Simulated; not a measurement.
# Timings for NbO2: PBE, B3LYP and more

NbO2 has 3 atoms, and is taken here as neutral and with spin multiplicity 2. A run at the B3LYP-D4/def2-TZVP level (102 basis functions) needed 1.1 s, on 4 threads of an AMD EPYC 9R45 (Zen 5), building on an earlier run. Every run below took under ten seconds.

Neighbour distances: Nb–O 1.88 Å, O–O 1.42 Å. Single points, run with an electronic-structure code. Settings: def2-TZVP (102 functions); unrestricted; no search from other starts; core potential; started from an earlier run. Each run used 4 threads of an AMD EPYC 9R45 (Zen 5).

| Method | Energy (hartree) | Dipole (D) | Wall time | Notes |
| --- | --- | --- | --- | --- |
| PBE-D4 | −207.23411 | 2.86 | 0.60 s | also forces |
| r²SCAN-D4 | −207.31136 | – | 1.0 s |  |
| B3LYP-D4 | −207.36566 | – | 1.1 s |  |
| PBE0-D4 | −207.17399 | – | 1.6 s |  |
| ωB97M-V | −207.21060 | – | 4.7 s |  |

No ratio to PBE-D4 is drawn for the higher levels, since the runs differ in settings. ⟨S²⟩ of the unrestricted determinant reaches 1.57, against 0.75 for a pure spin state.

The B3LYP-D4 run was launched with `dft run in.yaml --threads 4 --pin off --events-out ev --progress --plain --max-ram 3916MiB`.

Times are wall-clock times, each measured once on a host shared with other jobs, which makes it rough. The times of the program are those of a development build of December 2026. Results belong to these settings; their convergence is not shown here.
